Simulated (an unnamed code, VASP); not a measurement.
# How long does r²SCAN take for BaZrO3?

The system is a crystal of composition BaZrO3. A relaxation of cell and atoms at the r²SCAN+rVV10 level (10 atoms, 6×6×6 k mesh) needed 2.6 min in the unnamed code, on 4 threads of an AMD EPYC (Zen 3).

Starting cell: 10 atoms, space group R-3, edges of 6.522 Å, angles of 52.1°, 15.99 Å³ per atom. Relaxation of cell and atoms, computed with the unnamed code. Further output: fields on a grid. Settings: plane waves to 500 eV with PAW; a 6×6×6 k mesh; no spin polarisation. r²SCAN+rVV10 took 2.6 min on 4 threads of an AMD EPYC (Zen 3). Result: relaxed volume 16.18 Å³/atom, gap 4.85 eV.

The cell is the same as at the start above. Single point with forces and stress, computed with VASP 6.6.1. Settings: plane waves to 600 eV with PAW (Ba_sv, O, Zr_sv); a 4×4×4 k mesh; no spin polarisation; PBEsol. Result: gap 4.36 eV, pressure 1.3 GPa, largest force 0.107 eV/Å.

The r²SCAN+rVV10 run was launched with `dft run input.yaml --threads 4 --pin off --max-ram 4608MiB --backend cpu --events-out ev --progress --plain --runs-dir out`.

Times are wall-clock times, each measured once on a host shared with other jobs, which makes it rough. The unnamed code was a development build of December 2026, and later builds may differ in speed. Gaps are read on the k mesh, which can miss the band edges. The results hold for the settings shown, and need not be converged.
